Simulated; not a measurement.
# Timings for ZnGa16N16: PBE, HSE06 and more

The system is a supercell of composition ZnGa16N16 with a charge of +2 per cell. A run at the HSE06 level (33 atoms, 1×1×1 shifted k mesh) took 14 s, on 8 threads of an AMD EPYC 9R45 (Zen 5), building on an earlier run. Every run below took under a minute.

Cell: 33 atoms, edges of 6.437, 6.437 and 10.487 Å, angles of 90°, 90° and 120°, 11.40 Å³ per atom. Single points with forces, computed with an electronic-structure code. Settings: a 1×1×1 shifted k mesh; no spin polarisation. Each run used 8 threads of an AMD EPYC 9R45 (Zen 5).
- PBE (plane waves to 550 eV with PAW (an earlier set)): 1.8 s; gap 3.86 eV, largest force 0.027 eV/Å
- r²SCAN (plane waves to 500 eV with PAW (an earlier set)): 2.3 s; gap 4.32 eV, largest force 0.151 eV/Å
- HSE06 (plane waves to 420 eV with PAW (an earlier set); started from an earlier run; also populations and analysis of states): 14 s; gap 5.29 eV, largest force 0.204 eV/Å

No ratio to PBE is drawn for r²SCAN or HSE06, since the runs differ in settings. At one k point in this cell, the results of HSE06 may be off.

The HSE06 run was launched with `dft run input.yaml --threads 8 --pin off --max-ram 18841MiB --backend cpu --events-out ev --progress --plain --runs-dir out`.

Times are wall-clock times, each measured once on a shared host, where other jobs can slow it. The program was a development build of December 2026, and later builds may differ in speed. Gaps lie between the cell's highest filled and lowest empty level on the k mesh. The 1×1×1 mesh is coarse, and a denser one would cost more. Results belong to these settings; their convergence is not shown here.
